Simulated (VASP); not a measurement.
# What PBE and r²SCAN cost for Mg2GeN2

The system is a crystal of composition Mg2GeN2. A run at the r²SCAN level (10 atoms, 6×6×6 k mesh) finished in 18 min in VASP, with 1 MPI rank on an Intel Xeon (Emerald Rapids).

Cell: 10 atoms, space group C2/c, edges of 5.209, 5.209 and 5.619 Å, angles of 99°, 99° and 59.3°, 12.89 Å³ per atom. Single points with forces and stress, run with VASP 6.6.1. Settings: a 6×6×6 k mesh; no spin polarisation.
- PBE (plane waves to 600 eV with PAW (Ge_d, Mg, N)): 4.9 min with 1 MPI rank on an AMD EPYC (Zen 5); gap 0.88 eV, pressure −0.4 GPa, largest force 0.013 eV/Å
- r²SCAN (plane waves to 660 eV with PAW (Ge_d, Mg, N)): 18 min with 1 MPI rank on an Intel Xeon (Emerald Rapids); gap 1.19 eV, pressure −4.1 GPa, largest force 0.305 eV/Å

No cost ratio is given, since the runs differ in hardware and settings. The time of r²SCAN includes a first step with PBE, which took 5.0 min.

Each step of the r²SCAN run was launched with `mpirun -np 1 vasp_std > vasp.out`.

Each time is the wall time of a single run on a shared host, where other jobs can slow it. Gaps are read on the k mesh, which can miss the band edges. Results belong to these settings; their convergence is not shown here.
